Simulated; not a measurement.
# The cost of calculations on Ga2Se3

The system is a periodic cell of composition Ga2Se3. A run at the HSE06 level (5 atoms, 6×6×2 k mesh) took 16 min, on 1 thread of an AMD EPYC 9R45 (Zen 5).

Cell: 5 atoms, edges of 3.840, 3.840 and 10.379 Å, angles of 100.5°, 100.5° and 60°, 25.91 Å³ per atom. Single points, run with an electronic-structure code. Settings: plane waves to 420 eV with PAW; no spin polarisation. Hardware for each run: 1 thread of an AMD EPYC 9R45 (Zen 5).

| Method | k mesh | Gap (eV) | Pressure (GPa) | Largest force (eV/Å) | Wall time | Notes |
| --- | --- | --- | --- | --- | --- | --- |
| PBE | 10×10×4 | 0.74 | – | – | 20 s | started from an earlier run; also analysis of states |
| PBEsol | 10×10×4 | 0.66 | −2.6 | 0.237 | 2.3 min | also forces, stress, bands on a path, DOS, Bader charges, populations and fields on a grid |
| HSE06 | 6×6×2 | 1.55 | −2.1 | 0.351 | 16 min | also forces, stress, bands on a path, DOS, populations and fields on a grid |

No ratio to PBE is drawn for HSE06, since the runs differ in settings.

The HSE06 run was launched with `dft run input.yaml --threads 1 --pin off --max-ram 2560MiB --backend cpu --events-out ev --progress --plain --runs-dir out`.

Each time is the wall time of a single run on a shared host, where other jobs can slow it. The program was a development build of December 2026, and later builds may differ in speed. Gaps are read on the k mesh, which can miss the band edges. The results hold for the settings shown, and need not be converged.
